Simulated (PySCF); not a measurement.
# The cost of calculations on C3H8BO2

C3H8BO2 (SMILES [BH2-]1OCCCO1) has 14 atoms, and is taken here with a charge of −1 and with spin multiplicity 1. An NMR calculation at the PBE0/pcSseg-1 level (142 basis functions) needed 11 s in PySCF, on 1 thread of an Arm Neoverse V1. Every run below took under a minute.

Neighbour distances include: C–O 1.38 Å, B–O 1.49 Å, C–C 1.53 Å, C–H 1.10 to 1.12 Å. NMR calculation, computed with PySCF 2.14.0 (with in-house routines). Settings: pcSseg-1 (142 functions); density fitting. PBE0 took 11 s on 1 thread of an Arm Neoverse V1. Result: mean C shielding 124.3 ppm, mean H shielding 28.48 ppm, HOMO–LUMO gap 6.86 eV.

The geometry is the same as above. Single point with fields on a grid, computed with PySCF 2.14.0 (with in-house routines). Settings: ma-def2-SVP (148 functions); density fitting. ωB97X-D3(BJ) took 9.8 s on 1 thread of an Arm Neoverse V1. Result: energy −294.42718 hartree, HOMO–LUMO gap 8.98 eV.

Each time is the wall time of a single run on a host shared with other jobs, which makes it rough. Results belong to these settings; their convergence is not shown here.
